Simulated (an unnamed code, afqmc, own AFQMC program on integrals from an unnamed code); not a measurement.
AlSiH3: results and run times by method

AlSiH3 has 5 atoms, and is taken here as neutral and with spin multiplicity 3, which need not be its ground state. A run at the CCSDT(Q)/cc-pVTZ level (110 basis functions) finished in 16 s in the unnamed code, on one NVIDIA H100 GPU and 2 threads of an AMD EPYC 7R13 (Zen 3).

Neighbour distances: Al–Si 2.59 Å, Si–H 1.50 Å. Single points, run with the unnamed code. Settings: unrestricted.

Method    Basis                       Energy (hartree)  Correlation energy (hartree)  Wall time  Hardware                                            Notes
PBE       cc-pVTZ (110 functions)     −533.34756        –                             3.8 s      1 × NVIDIA H100 + 2 threads, AMD EPYC 7R13 (Zen 3)
r²SCAN    cc-pVTZ (110 functions)     −533.58567        –                             9.0 s      1 × NVIDIA H100 + 2 threads, AMD EPYC 7R13 (Zen 3)
HF        cc-pVTZ (110 functions)     −532.54166        –                             21 s       1 thread, AMD EPYC 7R13 (Zen 3)
B3LYP     cc-pVTZ (110 functions)     −533.68419        –                             3.8 s      1 × NVIDIA H100 + 2 threads, AMD EPYC 7R13 (Zen 3)
PBE0      cc-pVTZ (110 functions)     −533.40232        –                             3.4 s      1 × NVIDIA H100 + 2 threads, AMD EPYC 7R13 (Zen 3)
ωB97M-V   cc-pVTZ (110 functions)     −533.58268        –                             4.5 s      1 × NVIDIA H100 + 2 threads, AMD EPYC 7R13 (Zen 3)
B2PLYP    cc-pVTZ (110 functions)     −533.39486        –                             6.0 s      1 × NVIDIA H100 + 2 threads, AMD EPYC 7R13 (Zen 3)  10 frozen orbitals
RPA@PBE   cc-pVTZ (110 functions)     −532.89419        −0.37958                      4.0 s      1 × NVIDIA H100 + 2 threads, AMD EPYC 7R13 (Zen 3)  10 frozen orbitals
CCSD(T)   cc-pVTZ (110 functions)     −532.75063        −0.20896                      4.0 s      1 × NVIDIA H100 + 2 threads, AMD EPYC 7R13 (Zen 3)  10 frozen orbitals
CCSD(T)   def2-QZVPP (230 functions)  −532.76899        −0.21898                      44 s       1 × NVIDIA H100 + 1 thread, AMD EPYC 7R13 (Zen 3)   10 frozen orbitals
CCSDT(Q)  cc-pVTZ (110 functions)     −532.75252        −0.21085                      16 s       1 × NVIDIA H100 + 2 threads, AMD EPYC 7R13 (Zen 3)  10 frozen orbitals

No ratio to PBE/cc-pVTZ is drawn for the higher levels, because of different hardware or settings or searches for a lower state. CCSDT(Q)/cc-pVTZ lies 1.89 millihartree below CCSD(T)/cc-pVTZ.

The geometry is the same as above. Single point, computed with afqmc (an in-house AFQMC program). Settings: cc-pVDZ (51 functions); unrestricted; 10 correlated electrons; integrals made beforehand. AFQMC/CISD (phaseless, with the CISD trial state; statistical error 0.12 millihartree) result: energy −532.69759 hartree.

The CCSDT(Q)/cc-pVTZ run was launched with:
    dft run in.yaml --threads 2 --pin off --events-out ev --progress --plain --max-ram 15360MiB --backend cuda --devices 0, --max-vram 18GiB

Each time is the wall time of a single run on a shared host, where other jobs can slow it. Other jobs may have used the GPU too. The unnamed code was a development build of December 2026, and later builds may differ in speed. Unless noted, its times include a search for a lower state from other starts. Results belong to these settings; their convergence is not shown here.
